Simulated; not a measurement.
# How long does CCSD(T) take for CH2O2?

CH2O2 (SMILES O[C]=[OH+]) has 5 atoms, and is taken here with a charge of +1 and with spin multiplicity 2. A run at the CCSD(T)/def2-TZVP level (105 basis functions) took 57 s, on 1 thread of an AMD EPYC (Zen 3).

Neighbour distances: C–O 1.24 to 1.26 Å, O–H 0.99 to 1.00 Å. Single points, run with an electronic-structure code. Settings: unrestricted. Each run used 1 thread of an AMD EPYC (Zen 3).

| Method | Basis | Energy (hartree) | Correlation energy (hartree) | Wall time | Notes |
| --- | --- | --- | --- | --- | --- |
| PBE0 | def2-TZVPD (135 functions) | −189.24359 | – | 9.6 s | also forces |
| CCSD(T) | def2-TZVP (105 functions) | −189.09884 | −0.60815 | 57 s | 3 frozen orbitals |

No ratio is drawn from the two times, since the runs differ in settings.

Another geometry was used too. Neighbour distances: C–O 1.21 to 1.25 Å, O–H 0.99 to 1.00 Å. Single point, computed with an electronic-structure code. Settings: def2-SVP (52 functions); unrestricted; no search from other starts. r²SCAN-D4 took 4.0 s on 1 thread of an AMD EPYC (Zen 3). Result: energy −189.12546 hartree.

A busy host probably lengthened the run of r²SCAN-D4.

The CCSD(T)/def2-TZVP run was launched with `dft run input.yaml --threads 1 --pin off --max-ram 2610MiB --events-out events.jsonl --progress --plain --runs-dir runs`.

Times are wall-clock times, each measured once on a shared host, where other jobs can slow it. The times of the program are those of a development build of December 2026. Unless noted, its times include a search for a lower state from other starts. Results belong to these settings; their convergence is not shown here.
